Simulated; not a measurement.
# How long does PBE0 take for CBF3O?

CBF3O has 6 atoms, and is taken here with a charge of +1 and with spin multiplicity 2. A run at the PBE0-D4/def2-TZVP level (186 basis functions) finished in 2.6 s, on 4 threads of an Arm Neoverse V2, building on an earlier run. Every run below took under ten seconds.

Neighbour distances: B–F 1.32 Å, C–O 1.13 Å. No bond of normal length joins BF3 and CO, which come within 2.66 Å. Single points, run with an electronic-structure code. Settings: def2-TZVP (186 functions); unrestricted; no search from other starts; started from an earlier run. Hardware for each run: 4 threads of an Arm Neoverse V2.

| Method | Energy (hartree) | Wall time |
| --- | --- | --- |
| PBE-D4 | −437.14323 | 1.8 s |
| r²SCAN-D4 | −437.37883 | 4.1 s |
| PBE0-D4 | −437.10978 | 2.6 s |

No ratio to PBE-D4 is drawn for r²SCAN-D4 or PBE0-D4, because of a start from an earlier run.

The PBE0-D4 run was launched with `dft run in.yaml --threads 4 --pin off --events-out ev --progress --plain --max-ram 3916MiB`.

Times are wall-clock times, each measured once on a shared host, where other jobs can slow it. The program was a development build of December 2026, and later builds may differ in speed. Results belong to these settings; their convergence is not shown here.
